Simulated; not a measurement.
# Timings for TaCl: PBE, RPA@PBE and more

TaCl has 2 atoms, and is taken here with a charge of +1 and with spin multiplicity 4, which need not be its ground state. A run at the RPA@PBE/def2-TZVPP level (98 basis functions) finished in 5.5 s, on one NVIDIA H100 GPU and 2 threads of an AMD EPYC 7R13 (Zen 3). Every run below took under a minute.

Neighbour distances: Ta–Cl 2.29 Å. Single points, run with an electronic-structure code. Settings: unrestricted; core potential.

| Method | Basis | Energy (hartree) | Correlation energy (hartree) | Wall time | Hardware | Notes |
| --- | --- | --- | --- | --- | --- | --- |
| PBE | def2-TZVPP (98 functions) | −516.72475 | – | 4.0 s | 1 × NVIDIA H100 + 2 threads, AMD EPYC 7R13 (Zen 3) |  |
| r²SCAN | def2-TZVPP (98 functions) | −516.88877 | – | 7.5 s | 1 × NVIDIA H100 + 2 threads, AMD EPYC 7R13 (Zen 3) | also forces |
| HF | def2-TZVPP (98 functions) | −515.65627 | – | 13 s | 1 thread, AMD EPYC 7R13 (Zen 3) |  |
| B3LYP | def2-TZVPP (98 functions) | −516.91526 | – | 4.1 s | 1 × NVIDIA H100 + 2 threads, AMD EPYC 7R13 (Zen 3) |  |
| BHLYP | def2-TZVPP (98 functions) | −516.77473 | – | 3.0 s | 1 × NVIDIA H100 + 2 threads, AMD EPYC 7R13 (Zen 3) |  |
| ωB97M-V | def2-TZVPP (98 functions) | −516.77324 | – | 6.5 s | 1 × NVIDIA H100 + 2 threads, AMD EPYC 7R13 (Zen 3) | also forces |
| B2PLYP | def2-TZVPP (98 functions) | −516.57188 | – | 4.0 s | 1 × NVIDIA H100 + 2 threads, AMD EPYC 7R13 (Zen 3) | 9 frozen orbitals |
| MP2 | def2-mTZVP (58 functions) | −515.79847 | −0.17229 | 36 s | 1 thread, AMD EPYC | 9 frozen orbitals |
| RPA@PBE | def2-TZVPP (98 functions) | −516.07935 | −0.46129 | 5.5 s | 1 × NVIDIA H100 + 2 threads, AMD EPYC 7R13 (Zen 3) | 9 frozen orbitals |

No ratio to PBE/def2-TZVPP is drawn for the higher levels, because of different hardware or settings or searches for a lower state.

The RPA@PBE/def2-TZVPP run was launched with `dft run in.yaml --threads 2 --pin off --events-out ev --progress --plain --max-ram 23808MiB --backend cuda --devices 0, --max-vram 18GiB`.

Times are wall-clock times, each measured once on a shared host, where other jobs can slow it. Other jobs may have used the GPU too. The program was a development build of December 2026, and later builds may differ in speed. Unless noted, its times include a search for a lower state from other starts. Results belong to these settings; their convergence is not shown here.
